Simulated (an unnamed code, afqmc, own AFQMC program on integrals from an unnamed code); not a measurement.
# The cost of calculations on AlBGeH

AlBGeH has 4 atoms, and is taken here as neutral and with spin multiplicity 2. A run at the CCSDT(Q)/cc-pVDZ level (64 basis functions) needed 98 s in the unnamed code, on 1 thread of an Arm Neoverse V1.

Neighbour distances: Al–Ge 2.51 Å, B–Ge 1.89 Å, Al–B 2.02 Å, Al–H 1.58 Å. Single points, computed with the unnamed code. Each run used 1 thread of an Arm Neoverse V1.

| Method | Basis | Energy (hartree) | Correlation energy (hartree) | Wall time | Notes |
| --- | --- | --- | --- | --- | --- |
| PBE | cc-pVDZ (64 functions) | −2344.25031 | – | 6.5 s | unrestricted |
| r²SCAN | cc-pVDZ (64 functions) | −2344.68394 | – | 30 s | unrestricted |
| HF | cc-pVDZ (64 functions) | −2342.39832 | – | 6.5 s | unrestricted |
| B3LYP | cc-pVDZ (64 functions) | −2344.80309 | – | 5.0 s | unrestricted |
| PBE0 | cc-pVDZ (64 functions) | −2344.32554 | – | 5.5 s | unrestricted |
| ωB97M-V | cc-pVDZ (64 functions) | −2344.58918 | – | 25 s | unrestricted |
| B2PLYP | cc-pVDZ (64 functions) | −2344.16935 | – | 8.5 s | 20 frozen orbitals; unrestricted |
| MP2 | 6-31G (53 functions) | −2342.18943 | −0.16103 | 5.5 s | 20 frozen orbitals; restricted open-shell; also forces |
| RPA@PBE | cc-pVDZ (64 functions) | −2342.76208 | −0.39980 | 13 s | 20 frozen orbitals; unrestricted |
| SC-NEVPT2(9,9) | cc-pVDZ (64 functions) | −2342.61611 | – | 31 s | frozen core; restricted open-shell |
| CCSD(T) | cc-pVDZ (64 functions) | −2342.65516 | −0.25684 | 36 s | 20 frozen orbitals; unrestricted |
| CCSDT(Q) | cc-pVDZ (64 functions) | −2342.65959 | −0.26126 | 98 s | 20 frozen orbitals; unrestricted |

No ratio to PBE/cc-pVDZ is drawn for the higher levels, because of different settings or searches for a lower state. ⟨S²⟩ of the unrestricted determinant reaches 1.12, against 0.75 for a pure spin state. CCSDT(Q)/cc-pVDZ lies 4.43 millihartree below CCSD(T)/cc-pVDZ. The T1 diagnostic reaches 0.075, so coupled cluster is less dependable here than usual.

The geometry is the same as above. Single point, computed with afqmc (an in-house AFQMC program). Settings: cc-pVDZ (64 functions); unrestricted; 11 correlated electrons; integrals made beforehand. AFQMC/CISD (phaseless, with the CISD trial state; statistical error 1.06 millihartree) result: energy −2342.65733 hartree.

The CCSDT(Q)/cc-pVDZ run was launched with `dft run in.yaml --threads 1 --pin off --events-out ev --progress --plain --max-ram 2393MiB`.

Each time is the wall time of a single run on a host shared with other jobs, which makes it rough. The times of the unnamed code are those of a development build of December 2026. Unless noted, its times include a search for a lower state from other starts. The results hold for the settings shown, and need not be converged.
